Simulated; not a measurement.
# What r²SCAN and CCSD(T) cost for C4H8BF

C4H8BF (SMILES CC=C(C)BF) has 14 atoms, and is taken here as neutral and with spin multiplicity 1. A run at the CCSD(T)/def2-SVP level (124 basis functions) needed 30 s, on 2 threads of an Intel Xeon at 2.7 GHz. Every run below took under a minute.

Neighbour distances include: B–F 1.33 Å, C–C 1.36 to 1.51 Å, B–C 1.55 Å, C–H 1.10 Å. Single points, run with an electronic-structure code. Each one ran with 2 threads of an Intel Xeon at 2.7 GHz.

| Method | Basis | Energy (hartree) | Correlation energy (hartree) | Wall time | Notes |
| --- | --- | --- | --- | --- | --- |
| MP2 | def2-TZVPP (298 functions) | −281.42670 | −1.01837 | 12 s | 6 frozen orbitals |
| CCSD(T) | def2-SVP (124 functions) | −280.99110 | −0.90459 | 30 s | 6 frozen orbitals |

No cost ratio is given, since the runs differ in settings.

Another geometry was used too. Neighbour distances include: B–F 1.32 Å, C–C 1.34 to 1.51 Å, B–C 1.55 Å, C–H 1.08 to 1.09 Å. Single point, computed with an electronic-structure code. Settings: def2-SVP (124 functions); no search from other starts. r²SCAN-D4 took 1.9 s on 2 threads of an Intel Xeon at 2.7 GHz. Result: energy −281.59941 hartree.

The CCSD(T)/def2-SVP run was launched with `dft run input.yaml --threads 2 --pin off --max-ram 4350MiB --events-out events.jsonl --progress --plain --runs-dir runs`.

Times are wall-clock times, each measured once on a shared host, where other jobs can slow it. The program was a development build of December 2026, and later builds may differ in speed. Unless noted, its times include a search for a lower state from other starts. Results belong to these settings; their convergence is not shown here.
